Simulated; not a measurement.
# C2H8AlNSi at 11 levels of theory: results, times and hardware

C2H8AlNSi (SMILES C=C[NH][AlH][SiH3]) has 13 atoms, and is taken here as neutral and with spin multiplicity 1. A run at the CCSD(T)/def2-TZVPP level (289 basis functions) took 2.5 min, on 4 threads of an AMD EPYC 7B13 (Zen 3). Every run below took under five minutes.

Neighbour distances include: Al–Si 2.45 Å, Al–N 1.79 Å, C–N 1.38 Å, C–C 1.33 Å. Single points, run with an electronic-structure code. Each one ran with 4 threads of an AMD EPYC 7B13 (Zen 3).

| Method | Basis | Energy (hartree) | Correlation energy (hartree) | HOMO–LUMO gap (eV) | Dipole (D) | Wall time | Notes |
| --- | --- | --- | --- | --- | --- | --- | --- |
| BLYP-D4 | def2-TZVPP (289 functions) | −667.72745 | – | 2.92 | – | 2.5 s |  |
| revPBE-D4 | def2-TZVPP (289 functions) | −667.64166 | – | 2.94 | – | 2.7 s |  |
| B97M-V | def2-TZVPP (289 functions) | −667.63225 | – | 3.13 | – | 8.0 s |  |
| r²SCAN-D4 | def2-TZVPP (289 functions) | −667.63365 | – | 3.28 | 0.40 | 5.5 s | also forces |
| BHLYP-D4 | def2-TZVPP (289 functions) | −667.69869 | – | 6.35 | – | 3.4 s |  |
| HSE06-D4 | def2-TZVPP (289 functions) | −667.35181 | – | 3.90 | – | 3.7 s |  |
| PBE0-D4 | def2-TZVPP (289 functions) | −667.37301 | – | 4.65 | – | 3.4 s |  |
| B2PLYP | def2-TZVPP (289 functions) | −667.40920 | – | – | – | 6.5 s | 13 frozen orbitals |
| MP2 | def2-QZVPP (551 functions) | −666.57995 | −0.79006 | – | – | 24 s | 13 frozen orbitals |
| RPA@PBE | def2-TZVPP (289 functions) | −667.00051 | −1.29612 | – | – | 6.0 s | 13 frozen orbitals |
| CCSD(T) | def2-TZVPP (289 functions) | −666.59828 | −0.83068 | – | – | 2.5 min | 13 frozen orbitals |

With matching settings and hardware, B2PLYP/def2-TZVPP took about 2.7 times as long as BLYP-D4/def2-TZVPP, RPA@PBE/def2-TZVPP about 2.4 times and CCSD(T)/def2-TZVPP about 61 times. No ratio to BLYP-D4/def2-TZVPP is drawn for r²SCAN-D4/def2-TZVPP or MP2/def2-QZVPP, since the runs differ in settings.

The CCSD(T)/def2-TZVPP run was launched with `dft run in.yaml --threads 4 --pin off --events-out ev --progress --plain --max-ram 10444MiB`.

Each time is the wall time of a single run on a host shared with other jobs, which makes it rough. The program was a development build of December 2026, and later builds may differ in speed. Unless noted, its times include a search for a lower state from other starts. The results hold for the settings shown, and need not be converged.
